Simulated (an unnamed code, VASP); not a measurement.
# What HSE06 cost for CuSi63

The system is a supercell of composition CuSi63 with a charge of −1 per cell. A run at the HSE06 level (64 atoms, 1×1×1 shifted k mesh) took 41 s in the unnamed code, on one NVIDIA GB300 GPU and 8 threads of an Arm Neoverse V2.

Cell: 64 atoms, edges of 10.866 Å, angles of 90°, 20.04 Å³ per atom. Single point with forces, populations and analysis of states, run with the unnamed code. Settings: plane waves to 420 eV with PAW; a 1×1×1 shifted k mesh; spin-polarised; symmetry off. HSE06 took 41 s on one NVIDIA GB300 GPU and 8 threads of an Arm Neoverse V2. Result: largest force 0.402 eV/Å.

At one k point in this cell, the results of HSE06 may be off.

Another structure of this composition: 64 atoms, edges of 10.161, 10.690 and 14.247 Å, angles of 108.3°, 92.9° and 109.8°, 21.26 Å³ per atom. Single point with forces, stress and populations, run with VASP 6.6.1. Settings: plane waves to 520 eV with PAW (Cu, Si); a 1×1×1 k mesh; spin-polarised. Result: largest force 0.440 eV/Å, net moment 2.00 μB.

A busy host probably lengthened the run of PBE.

The HSE06 run was launched with `dft run in.yaml --threads 8 --pin off --max-ram 118750MiB --runs-dir r --events-out ev --progress --plain --backend cuda --devices 0,`.

Times are wall-clock times, each measured once on a shared host, where other jobs can slow it. Other jobs may have used the GPU too. The times of the unnamed code are those of a development build of December 2026. With spin, its times can include a search for a lower state. Results belong to these settings; their convergence is not shown here.
